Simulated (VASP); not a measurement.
# What PBE and r²SCAN cost for KPd2Se2I

The system is a crystal of composition KPd2Se2I. A run at the r²SCAN level (6 atoms, 10×10×10 k mesh) took 74 min in VASP, with 1 MPI rank on an Intel Xeon.

Cell: 6 atoms, space group I4/mmm, edges of 8.100 Å, angles of 145.2°, 145.2° and 50°, 28.66 Å³ per atom. Single points with forces and stress, run with VASP 6.6.1. Settings: a 10×10×10 k mesh; no spin polarisation.
- PBE (plane waves to 520 eV with PAW (I, K_sv, Pd, Se); also fields on a grid): 16 min with 1 MPI rank on an AMD EPYC (Zen 5); no gap, pressure 0.0 GPa, largest force 0.017 eV/Å
- r²SCAN (plane waves to 550 eV with PAW (I, K_sv, Pd, Se)): 74 min with 1 MPI rank on an Intel Xeon; no gap, pressure −1.1 GPa, largest force 0.210 eV/Å

No cost ratio is given, since the runs differ in hardware and settings. The time of r²SCAN includes a first step with PBE, which took 20 min.

Each step of the r²SCAN run was launched with `mpirun -np 1 vasp_std > vasp.out`.

Each time is the wall time of a single run on a shared host, where other jobs can slow it. The results hold for the settings shown, and need not be converged.
